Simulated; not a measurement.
# Timings for Te3: PBE, PBE0 and more

Te3 has 3 atoms, and is taken here with a charge of −1 and with spin multiplicity 2. A run at the PBE0-D4/def2-TZVPD level (177 basis functions) finished in 7.5 s, on 4 threads of an Arm Neoverse V1, building on an earlier run.

Neighbour distances: Te–Te 2.77 Å. Single points, computed with an electronic-structure code. Settings: def2-TZVPD (177 functions); unrestricted; no search from other starts; core potential; started from an earlier run. Hardware for each run: 4 threads of an Arm Neoverse V1.
- PBE-D4: 4.4 s; energy −804.18375 hartree
- r²SCAN-D4: 8.5 s; energy −804.50768 hartree
- PBE0-D4: 7.5 s; energy −804.23184 hartree

No ratio to PBE-D4 is drawn for r²SCAN-D4 or PBE0-D4, because of a start from an earlier run. The highest filled level lies above zero in at least one run, where the extra charge is then held only by the finite basis.

The PBE0-D4 run was launched with `dft run in.yaml --threads 4 --pin off --events-out ev --progress --plain --max-ram 3916MiB`.

Each time is the wall time of a single run on a shared host, where other jobs can slow it. The times of the program are those of a development build of December 2026. Results belong to these settings; their convergence is not shown here.
